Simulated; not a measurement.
# MgZn3: results and run times by method

The system is a crystal of composition MgZn3. A run at the r²SCAN level (8 atoms, 9×9×8 k mesh) needed 1.8 min, on 2 threads of an Arm Neoverse N1.

Cell: 8 atoms, space group P6_3/mmc, edges of 5.732, 5.732 and 4.366 Å, angles of 90°, 90° and 120°, 15.53 Å³ per atom. Single points with forces and stress, computed with an electronic-structure code. Settings: no spin polarisation.
- PBE (plane waves to 420 eV with PAW; 6×6×4 mesh): 8.7 s on 1 thread of an Arm Neoverse V2; no gap, pressure 3.4 GPa, largest force 0.081 eV/Å
- r²SCAN (plane waves to 500 eV with PAW; 9×9×8 mesh; also Bader charges and fields on a grid): 1.8 min on 2 threads of an Arm Neoverse N1; no gap, pressure 0.2 GPa, largest force 0.012 eV/Å

No cost ratio is given, since the runs differ in hardware and settings.

The r²SCAN run was launched with `dft run input.yaml --threads 2 --pin off --max-ram 4096MiB --backend cpu --events-out ev --progress --plain --runs-dir out`.

Each time is the wall time of a single run on a host shared with other jobs, which makes it rough. The times of the program are those of a development build of December 2026. Results belong to these settings; their convergence is not shown here.
